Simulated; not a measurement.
# How long does CCSD(T) take for CH3OSi2?

CH3OSi2 has 7 atoms, and is taken here with a charge of −1 and with spin multiplicity 1. A run at the CCSD(T)/def2-TZVPPD level (224 basis functions) needed 35 s, on 2 threads of an Intel Xeon 6975P-C (Granite Rapids).

Neighbour distances include: Si–O 1.72 Å, Si–C 1.79 Å, Si–H 1.55 Å, O–H 0.96 Å. Single points, run with an electronic-structure code. Settings: def2-TZVPPD (224 functions). Hardware for each run: 2 threads of an Intel Xeon 6975P-C (Granite Rapids).
- PBE-D4: 1.8 s; energy −693.78187 hartree
- r²SCAN-D4: 3.3 s; energy −694.08273 hartree
- B3LYP-D4: 2.7 s; energy −694.25591 hartree
- PBE0-D4: 2.5 s; energy −693.82984 hartree, HOMO–LUMO gap 3.94 eV
- ωB97M-V: 6.5 s; energy −694.12499 hartree
- CCSD(T) (12 frozen orbitals): 35 s; energy −693.09386 hartree, correlation energy −0.70264 hartree

With matching settings and hardware, r²SCAN-D4 took about 1.8 times as long as PBE-D4, ωB97M-V about 3.6 times and CCSD(T) about 19 times.

The CCSD(T) run was launched with `dft run in.yaml --threads 2 --pin off --events-out ev --progress --plain --max-ram 4352MiB`.

Times are wall-clock times, each measured once on a host shared with other jobs, which makes it rough. The times of the program are those of a development build of December 2026. Unless noted, its times include a search for a lower state from other starts. Results belong to these settings; their convergence is not shown here.
